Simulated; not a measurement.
# C2H3Cl3Sn: results and run times by method

C2H3Cl3Sn has 9 atoms, and is taken here as neutral and with spin multiplicity 1. A run at the r²SCAN-D4/def2-SVP level (123 basis functions) finished in 3.6 s, on 2 threads of an Arm Neoverse V1. Every run below took under ten seconds.

Neighbour distances include: Sn–Cl 2.36 to 2.65 Å, Sn–C 2.35 Å, C–Cl 1.77 to 1.85 Å, C–C 1.50 Å. Single points, run with an electronic-structure code. Each run used 2 threads of an Arm Neoverse V1.
- r²SCAN-D4 (def2-SVP, 123 functions; no search from other starts; core potential): 3.6 s; energy −1672.42437 hartree, HOMO–LUMO gap 3.43 eV
- HF (STO-3G, 67 functions): 0.85 s; energy −7403.65329 hartree

No cost ratio is given, since the runs differ in settings.

The r²SCAN-D4/def2-SVP run was launched with `dft run input.yaml --threads 2 --pin off --max-ram 5220MiB --events-out events.jsonl --progress --plain --runs-dir runs`.

Each time is the wall time of a single run on a shared host, where other jobs can slow it. The program was a development build of December 2026, and later builds may differ in speed. Unless noted, its times include a search for a lower state from other starts. The results hold for the settings shown, and need not be converged.
